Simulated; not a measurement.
# CH5BGe at 3 levels of theory: results, times and hardware

CH5BGe (SMILES [BH][CH2][GeH2+]) has 8 atoms, and is taken here with a charge of +1 and with spin multiplicity 2. A run at the CCSD(T)/def2-SVP level (85 basis functions) needed 8.7 s, on 2 threads of an Intel Xeon 6975P-C (Granite Rapids). Every run below took under ten seconds.

Neighbour distances include: Ge–C 2.04 Å, B–C 1.45 Å, Ge–H 1.53 Å, C–H 1.10 Å. Single points, run with an electronic-structure code. Settings: unrestricted. Each run used 2 threads of an Intel Xeon 6975P-C (Granite Rapids).

| Method | Basis | Energy (hartree) | Correlation energy (hartree) | Wall time | Notes |
| --- | --- | --- | --- | --- | --- |
| MP2 | def2-TZVPP (180 functions) | −2141.00440 | −0.48362 | 5.4 s | 11 frozen orbitals |
| CCSD(T) | def2-SVP (85 functions) | −2140.64722 | −0.46432 | 8.7 s | 11 frozen orbitals |

No ratio is drawn from the two times, since the runs differ in settings.

Another geometry was used too. Neighbour distances include: Ge–C 2.21 Å, B–C 1.42 Å, Ge–H 1.57 Å, C–H 1.09 Å. Single point, computed with an electronic-structure code. Settings: def2-SVP (85 functions); unrestricted; no search from other starts. r²SCAN-D4 took 1.2 s on 2 threads of an Intel Xeon 6975P-C (Granite Rapids). Result: energy −2142.22810 hartree.

The CCSD(T)/def2-SVP run was launched with `dft run input.yaml --threads 2 --pin off --max-ram 4350MiB --events-out events.jsonl --progress --plain --runs-dir runs`.

Times are wall-clock times, each measured once on a shared host, where other jobs can slow it. The times of the program are those of a development build of December 2026. Unless noted, its times include a search for a lower state from other starts. The results hold for the settings shown, and need not be converged.
